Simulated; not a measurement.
# CH3BrOSn: results and run times by method

CH3BrOSn has 7 atoms, and is taken here with a charge of +1 and with spin multiplicity 2. A run at the revPBE0-D3(BJ)-ATM/def2-mTZVP level (124 basis functions) took 6.5 s, on 4 threads of an AMD EPYC 9R45 (Zen 5). Every run below took under ten seconds.

Neighbour distances: Sn–Br 2.55 Å, Sn–O 1.96 Å, C–O 1.40 Å, C–H 1.10 Å. Single point with forces, run with an electronic-structure code. Settings: def2-mTZVP (124 functions); restricted open-shell; core potential. revPBE0-D3(BJ)-ATM took 6.5 s on 4 threads of an AMD EPYC 9R45 (Zen 5). Result: energy −2903.17305 hartree.

Another geometry was used too. Neighbour distances: Sn–Br 2.34 Å, Sn–O 1.80 Å, C–O 1.29 Å, C–H 1.01 Å. The geometry need not be a minimum. Single point with forces, computed with an electronic-structure code. Settings: def2-SVP (101 functions); unrestricted; core potential. SVWN5 took 1.3 s on 4 threads of an AMD EPYC 9R45 (Zen 5). Result: energy −2898.06830 hartree.

The revPBE0-D3(BJ)-ATM/def2-mTZVP run was launched with `dft run in.yaml --threads 4 --pin off --events-out ev --progress --plain --max-ram 10444MiB`.

Each time is the wall time of a single run on a host shared with other jobs, which makes it rough. The times of the program are those of a development build of December 2026. Unless noted, its times include a search for a lower state from other starts. The results hold for the settings shown, and need not be converged.
